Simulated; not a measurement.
# Y32ZnN32: results and run times by method

The system is a supercell of composition Y32ZnN32 with a charge of +1 per cell. A run at the HSE06 level (65 atoms, 1×1×1 shifted k mesh) finished in 29 s, on one NVIDIA GB200 GPU and 8 threads of an Arm Neoverse V2. Every run below took under a minute.

Cell: 65 atoms, edges of 9.713 Å, angles of 90°, 14.10 Å³ per atom. Single points with forces, populations and analysis of states, computed with an electronic-structure code. Settings: a 1×1×1 shifted k mesh; spin-polarised; symmetry off. Hardware for each run: one NVIDIA GB200 GPU and 8 threads of an Arm Neoverse V2.

| Method | Basis | Gap (eV) | Largest force (eV/Å) | Net moment (μB) | Wall time |
| --- | --- | --- | --- | --- | --- |
| r²SCAN | PAW, 500 eV | 0.10 | 0.062 | 0.98 | 6.3 s |
| HSE06 | PAW, 420 eV | 0.34 | 0.098 | 1.00 | 29 s |

No cost ratio is given, since the runs differ in settings. At one k point in this cell, the results of HSE06 may be off.

The HSE06 run was launched with `dft run in.yaml --threads 8 --pin off --max-ram 118750MiB --runs-dir r --events-out ev --progress --plain --backend cuda --devices 0, --max-vram 170GiB`.

Each time is the wall time of a single run on a shared host, where other jobs can slow it. Other jobs may have used the GPU too. The program was a development build of December 2026, and later builds may differ in speed. With spin, its times can include a search for a lower state. Gaps lie between the cell's highest filled and lowest empty level on the k mesh. Some runs may not have reached the lowest state. The results hold for the settings shown, and need not be converged.
